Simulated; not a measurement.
What PBE and PBE0 cost for AuSi7

AuSi7 has 8 atoms, and is taken here with a charge of +1 and with spin multiplicity 3, which need not be its ground state. A run at the PBE0-D4/def2-TZVP level (299 basis functions) took 54 s, on 6 threads of an Intel Xeon at 2.7 GHz. Every run below took under five minutes.

Neighbour distances: Au–Si 2.50 to 2.52 Å, Si–Si 2.38 to 2.49 Å. Single points, run with an electronic-structure code. Settings: def2-TZVP (299 functions); unrestricted; no search from other starts; core potential. Hardware for each run: 6 threads of an Intel Xeon at 2.7 GHz.

Method        Energy (hartree)  Wall time  Notes
PBE-D4        −2161.06773       12 s       started from an earlier run
CAM-B3LYP-D4  −2161.89716       1.7 min    started from an earlier run
PBE0-D4       −2161.15929       54 s

No ratio to PBE-D4 is drawn for CAM-B3LYP-D4 or PBE0-D4, because of different settings or a start from an earlier run.

The PBE0-D4 run was launched with:
    dft run in.yaml --threads 6 --pin off --events-out ev --progress --plain --max-ram 7833MiB

Times are wall-clock times, each measured once on a shared host, where other jobs can slow it. The times of the program are those of a development build of December 2026. Results belong to these settings; their convergence is not shown here.
